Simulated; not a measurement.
# How long does r²SCAN take for HfSiO4?

The system is a crystal of composition HfSiO4. A run at the r²SCAN level (12 atoms, 6×6×4 k mesh) took 45 s, on 1 thread of an Intel Xeon at 2.3 GHz.

Cell: 12 atoms, space group Cmcm, edges of 4.936, 4.936 and 6.723 Å, angles of 90°, 90° and 112.6°, 12.60 Å³ per atom. Single points with forces and stress, run with an electronic-structure code. Settings: a 6×6×4 k mesh; no spin polarisation. Each one ran with 1 thread of an Intel Xeon at 2.3 GHz.
- PBE (plane waves to 420 eV with PAW; also bands on a path, DOS and populations): 2.1 min; gap 3.19 eV, pressure 0.0 GPa, largest force 0.004 eV/Å
- r²SCAN (plane waves to 500 eV with PAW): 45 s; gap 3.70 eV, pressure −5.4 GPa, largest force 0.346 eV/Å

No ratio is drawn from the two times, since the runs differ in settings.

The r²SCAN run was launched with `dft run input.yaml --threads 1 --pin off --max-ram 2304MiB --backend cpu --events-out ev --progress --plain --runs-dir out`.

Times are wall-clock times, each measured once on a host shared with other jobs, which makes it rough. The program was a development build of December 2026, and later builds may differ in speed. Gaps are read on the k mesh, which can miss the band edges. The results hold for the settings shown, and need not be converged.
